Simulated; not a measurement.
C2H3BeNaO: results and run times by method

C2H3BeNaO (SMILES [BeH][O]C=[CH][Na]) has 8 atoms, and is taken here as neutral and with spin multiplicity 1. A run at the r²SCAN-D4/def2-SVP level (81 basis functions) took 1.6 s, on 2 threads of an Arm Neoverse V1.

Neighbour distances include: Na–C 2.25 Å, C–O 1.36 Å, C–C 1.32 Å, Be–O 1.37 Å. Single points, run with an electronic-structure code. Each run used 2 threads of an Arm Neoverse V1.

Method     Basis                    Energy (hartree)  Wall time  Notes
r²SCAN-D4  def2-SVP (81 functions)  −329.94238        1.6 s      no search from other starts
HF         STO-3G (32 functions)    −324.68601        0.20 s

No cost ratio is given, since the runs differ in settings.

The r²SCAN-D4/def2-SVP run was launched with:
    dft run input.yaml --threads 2 --pin off --max-ram 4350MiB --events-out events.jsonl --progress --plain --runs-dir runs

Each time is the wall time of a single run on a shared host, where other jobs can slow it. The times of the program are those of a development build of December 2026. Unless noted, its times include a search for a lower state from other starts. Results belong to these settings; their convergence is not shown here.
